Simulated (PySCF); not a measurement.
# The cost of calculations on C6H12Si

C6H12Si (SMILES C#C[SiH2]C(C)(C)C) has 19 atoms, and is taken here as neutral and with spin multiplicity 1. An NMR calculation at the B3LYP/pcSseg-1 level (186 basis functions) finished in 24 s in PySCF, on 1 thread of an Arm Neoverse V1.

Neighbour distances: Si–C 1.84 to 1.90 Å, C–C 1.22 to 1.53 Å, Si–H 1.50 Å, C–H 1.08 to 1.10 Å. NMR calculations, computed with PySCF 2.14.0 (with in-house routines). Settings: pcSseg-1 (186 functions); density fitting. Hardware for each run: 1 thread of an Arm Neoverse V1.
- B3LYP: 24 s; mean C shielding 130.6 ppm, mean H shielding 29.72 ppm, HOMO–LUMO gap 7.34 eV
- PBE0 (continuum solvent, chloroform): 25 s; mean C shielding 135.6 ppm, mean H shielding 29.53 ppm, HOMO–LUMO gap 7.68 eV

No cost ratio is given, since the runs differ in settings.

Each time is the wall time of a single run on a shared host, where other jobs can slow it. The results hold for the settings shown, and need not be converged.
